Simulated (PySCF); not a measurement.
# C6H8: results and run times by method

C6H8 (SMILES C#CC1CCC1) has 14 atoms, and is taken here as neutral and with spin multiplicity 1. An NMR calculation at the PBE0/pcSseg-1 level (142 basis functions) needed 18 s in PySCF, on 1 thread of an Arm Neoverse V1. Every run below took under a minute.

Neighbour distances: C–C 1.20 to 1.55 Å, C–H 1.05 to 1.09 Å. NMR calculations, run with PySCF 2.14.0 (with in-house routines). Settings: pcSseg-1 (142 functions); density fitting. Each one ran with 1 thread of an Arm Neoverse V1.
- KT3: 19 s; mean C shielding 140.6 ppm, mean H shielding 29.41 ppm, HOMO–LUMO gap 6.41 eV
- PBE0 (also field gradients and fields on a grid): 18 s; mean C shielding 141.6 ppm, mean H shielding 29.48 ppm, HOMO–LUMO gap 8.62 eV

No cost ratio is given, since the runs differ in settings.

Each time is the wall time of a single run on a shared host, where other jobs can slow it. Results belong to these settings; their convergence is not shown here.
